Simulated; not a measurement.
# How long does HSE06 take for FeGa15As16?

The system is a supercell of composition FeGa15As16. A run at the HSE06 level (32 atoms, 1×1×1 shifted k mesh) took 65 s, on one NVIDIA H100 GPU and 2 threads of an AMD EPYC 7R13 (Zen 3), building on an earlier run.

Cell: 32 atoms, edges of 9.812 Å, angles of 109.5°, 22.72 Å³ per atom. Single points with forces, run with an electronic-structure code. Settings: a 1×1×1 shifted k mesh; spin-polarised; total moment held. Each one ran with one NVIDIA H100 GPU and 2 threads of an AMD EPYC 7R13 (Zen 3).

| Method | Basis | Gap (eV) | Largest force (eV/Å) | Net moment (μB) | Wall time | Notes |
| --- | --- | --- | --- | --- | --- | --- |
| PBE | PAW (an earlier set), 550 eV | 0.36 | 0.013 | 5.00 | 6.0 s |  |
| r²SCAN | PAW (an earlier set), 500 eV | 1.01 | 0.335 | 5.00 | 5.3 s |  |
| HSE06 | PAW (an earlier set), 420 eV | – | 0.478 | – | 65 s | started from an earlier run; also populations, field gradients and analysis of states |

No ratio to PBE is drawn for r²SCAN or HSE06, since the runs differ in settings. At one k point in this cell, the results of HSE06 may be off.

Each time is the wall time of a single run on a host shared with other jobs, which makes it rough. Other jobs may have used the GPU too. The program was a development build of December 2026, and later builds may differ in speed. With spin, its times can include a search for a lower state. Gaps lie between the cell's highest filled and lowest empty level on the k mesh. The 1×1×1 mesh is coarse, and a denser one would cost more. Some runs may not have reached the lowest state. Results belong to these settings; their convergence is not shown here.
